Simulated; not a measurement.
# C5H5NO2 at 3 levels of theory: results, times and hardware

C5H5NO2 (SMILES N=C1C=COC(=O)C1) has 13 atoms, and is taken here as neutral and with spin multiplicity 1. A run at the CCSD(T)/def2-SVP level (137 basis functions) took 76 s, on 2 threads of an Arm Neoverse V1.

Neighbour distances include: C–O 1.19 to 1.39 Å, C–N 1.28 Å, C–C 1.34 to 1.52 Å, N–H 1.03 Å. Single points, computed with an electronic-structure code. Hardware for each run: 2 threads of an Arm Neoverse V1.
- MP2 (def2-TZVPP, 318 functions; 8 frozen orbitals): 20 s; energy −397.99698 hartree, correlation energy −1.43649 hartree
- CCSD(T) (def2-SVP, 137 functions; 8 frozen orbitals): 76 s; energy −397.35111 hartree, correlation energy −1.25212 hartree

No cost ratio is given, since the runs differ in settings.

Another geometry was used too. Neighbour distances include: C–O 1.20 to 1.36 Å, C–N 1.26 Å, C–C 1.33 to 1.51 Å, N–H 1.02 Å. Single point, run with an electronic-structure code. Settings: def2-SVP (137 functions); no search from other starts. r²SCAN-D4 took 4.2 s on 2 threads of an Arm Neoverse V1. Result: energy −398.20615 hartree, HOMO–LUMO gap 3.89 eV.

The CCSD(T)/def2-SVP run was launched with `dft run input.yaml --threads 2 --pin off --max-ram 5220MiB --events-out events.jsonl --progress --plain --runs-dir runs`.

Each time is the wall time of a single run on a shared host, where other jobs can slow it. The times of the program are those of a development build of December 2026. Unless noted, its times include a search for a lower state from other starts. The results hold for the settings shown, and need not be converged.
